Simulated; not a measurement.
# Timings for Al2SiNH7: HF and r²SCAN

Al2SiNH7 (SMILES [AlH3-][Al+][NH][SiH3]) has 11 atoms, and is taken here as neutral and with spin multiplicity 1. A run at the r²SCAN-D4/def2-SVP level (103 basis functions) took 0.88 s, on 2 threads of an Intel Xeon 6975P-C (Granite Rapids). Every run below took under ten seconds.

Neighbour distances include: Al–Al 2.55 Å, Si–N 1.76 Å, Al–N 1.80 Å, Si–H 1.46 to 1.47 Å. Single points, run with an electronic-structure code. Each one ran with 2 threads of an Intel Xeon 6975P-C (Granite Rapids).
- r²SCAN-D4 (def2-SVP, 103 functions; no search from other starts): 0.88 s; energy −832.90699 hartree, HOMO–LUMO gap 3.95 eV
- HF (STO-3G, 39 functions): 0.12 s; energy −821.44206 hartree

No cost ratio is given, since the runs differ in settings.

The r²SCAN-D4/def2-SVP run was launched with `dft run input.yaml --threads 2 --pin off --max-ram 4350MiB --events-out events.jsonl --progress --plain --runs-dir runs`.

Times are wall-clock times, each measured once on a shared host, where other jobs can slow it. The times of the program are those of a development build of December 2026. Unless noted, its times include a search for a lower state from other starts. Results belong to these settings; their convergence is not shown here.
